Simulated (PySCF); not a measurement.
# Timings for C5H9AlCl2O2: B97-D and WP04

C5H9AlCl2O2 (SMILES CC(=O)C=C(Cl)[O+](C)[AlH2-][Cl]) has 19 atoms, and is taken here as neutral and with spin multiplicity 1. An NMR calculation at the WP04/6-31G* level (170 basis functions) took 37 s in PySCF, on 1 thread of an Arm Neoverse V1. Every run below took under a minute.

Neighbour distances include: Al–Cl 2.05 Å, C–Cl 1.71 Å, Al–O 1.99 Å, C–O 1.21 to 1.42 Å. NMR calculations, run with PySCF 2.14.0 (with in-house routines). Settings: density fitting. Each one ran with 1 thread of an Arm Neoverse V1.
- B97-D (def2-SVP, 197 functions): 55 s; mean C shielding 86.8 ppm, mean H shielding 28.14 ppm, HOMO–LUMO gap 3.00 eV
- WP04 (6-31G*, 170 functions): 37 s; mean C shielding 81.8 ppm, mean H shielding 29.12 ppm, HOMO–LUMO gap 4.40 eV

No cost ratio is given, since the runs differ in settings.

Times are wall-clock times, each measured once on a host shared with other jobs, which makes it rough. Results belong to these settings; their convergence is not shown here.
